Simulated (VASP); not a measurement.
Si12 at 2 levels of theory: results, times and hardware

The system is a slab of composition Si12. A relaxation of the atoms at the r²SCAN level (12 atoms, 4×7×1 k mesh) needed 84 min in VASP, with 4 MPI ranks on an Intel Xeon Platinum 8559C (Emerald Rapids).

Starting cell: 12 atoms, edges of 7.693, 3.847 and 21.400 Å, angles of 90°. Relaxations of the atoms, computed with VASP 6.6.1. Settings: plane waves to 520 eV with PAW (Si); a 4×7×1 k mesh; no spin polarisation; symmetry off.

Method  Gap (eV)  Wall time  Hardware
PBE     0.31      24 min     4 MPI ranks, AMD EPYC 9R14 (Zen 4)
r²SCAN  0.31      84 min     4 MPI ranks, Intel Xeon Platinum 8559C (Emerald Rapids)

No cost ratio is given, since the runs differ in hardware and settings.

The r²SCAN run was launched with:
    mpirun -np 4 vasp_std > vasp.out

Each time is the wall time of a single run on a host shared with other jobs, which makes it rough. Gaps lie between the cell's highest filled and lowest empty level on the k mesh. Results belong to these settings; their convergence is not shown here.
